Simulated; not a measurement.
# How long does PBE0 take for Sn6H12?

Sn6H12 has 18 atoms, and is taken here as neutral and with spin multiplicity 3, which need not be its ground state. A run at the PBE0-D4/def2-TZVP level (372 basis functions) took 46 s, on 4 threads of an Intel Xeon Platinum 8581C (Emerald Rapids). Every run below took under a minute.

Neighbour distances: Sn–Sn 2.81 to 2.82 Å, Sn–H 1.73 to 1.74 Å. Single points, run with an electronic-structure code. Settings: def2-TZVP (372 functions); unrestricted; no search from other starts; core potential. Each one ran with 4 threads of an Intel Xeon Platinum 8581C (Emerald Rapids).
- PBE-D4 (started from an earlier run): 27 s; energy −1292.89193 hartree
- r²SCAN-D4 (started from an earlier run): 49 s; energy −1293.39341 hartree
- PBE0-D4: 46 s; energy −1292.95309 hartree

No ratio to PBE-D4 is drawn for r²SCAN-D4 or PBE0-D4, because of different settings or a start from an earlier run.

The PBE0-D4 run was launched with `dft run in.yaml --threads 4 --pin off --events-out ev --progress --plain --max-ram 6963MiB`.

Each time is the wall time of a single run on a shared host, where other jobs can slow it. The times of the program are those of a development build of December 2026. Results belong to these settings; their convergence is not shown here.
